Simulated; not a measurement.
# What PBE and r²SCAN cost for Be7O7

Be7O7 has 14 atoms, and is taken here as neutral and with spin multiplicity 3, which need not be its ground state. A run at the r²SCAN-D4/def2-TZVP level (350 basis functions) took 65 s, on 4 threads of an Arm Neoverse V2, building on an earlier run. Every run below took under five minutes.

Neighbour distances: Be–O 1.43 Å. Single points, run with an electronic-structure code. Settings: def2-TZVP (350 functions); unrestricted; no search from other starts. Each run used 4 threads of an Arm Neoverse V2.
- PBE-D4: 36 s; energy −629.98714 hartree
- r²SCAN-D4 (started from an earlier run): 65 s; energy −630.42589 hartree

No cost ratio is given, since the runs differ in settings.

The r²SCAN-D4 run was launched with `dft run in.yaml --threads 4 --pin off --events-out ev --progress --plain --max-ram 4787MiB`.

Times are wall-clock times, each measured once on a shared host, where other jobs can slow it. The program was a development build of December 2026, and later builds may differ in speed. Results belong to these settings; their convergence is not shown here.
